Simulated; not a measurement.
# How long does CCSD(T) take for Cs2F?

Cs2F has 3 atoms, and is taken here with a charge of −1 and with spin multiplicity 1. A run at the CCSD(T)/def2-TZVPD level (104 basis functions) needed 36 s, on 4 threads of an AMD EPYC 7571, building on an earlier run. Every run below took under a minute.

Neighbour distances: Cs–Cs 4.63 Å, Cs–F 2.56 Å. Single points, computed with an electronic-structure code. Settings: def2-TZVPD (104 functions); core potential. Each run used 4 threads of an AMD EPYC 7571.

| Method | Energy (hartree) | Correlation energy (hartree) | HOMO–LUMO gap (eV) | Wall time | Notes |
| --- | --- | --- | --- | --- | --- |
| PBE-D4 | −140.21592 | – | 0.26 | 2.7 s | no search from other starts; started from an earlier run |
| r²SCAN-D4 | −140.26650 | – | 0.28 | 6.0 s | no search from other starts; started from an earlier run |
| PBE0-D4 | −140.19318 | – | 0.70 | 8.5 s |  |
| CCSD(T) | −139.80158 | −0.53796 | – | 36 s | 1 frozen orbital; no search from other starts; started from an earlier run |

No ratio to PBE-D4 is drawn for r²SCAN-D4, PBE0-D4 or CCSD(T), because of different settings or a start from an earlier run. The highest filled level lies above zero in at least one run, where the extra charge is then held only by the finite basis.

The CCSD(T) run was launched with `dft run in.yaml --threads 4 --pin off --events-out ev --progress --plain --max-ram 3916MiB`.

Each time is the wall time of a single run on a shared host, where other jobs can slow it. The times of the program are those of a development build of December 2026. Unless noted, its times include a search for a lower state from other starts. Results belong to these settings; their convergence is not shown here.
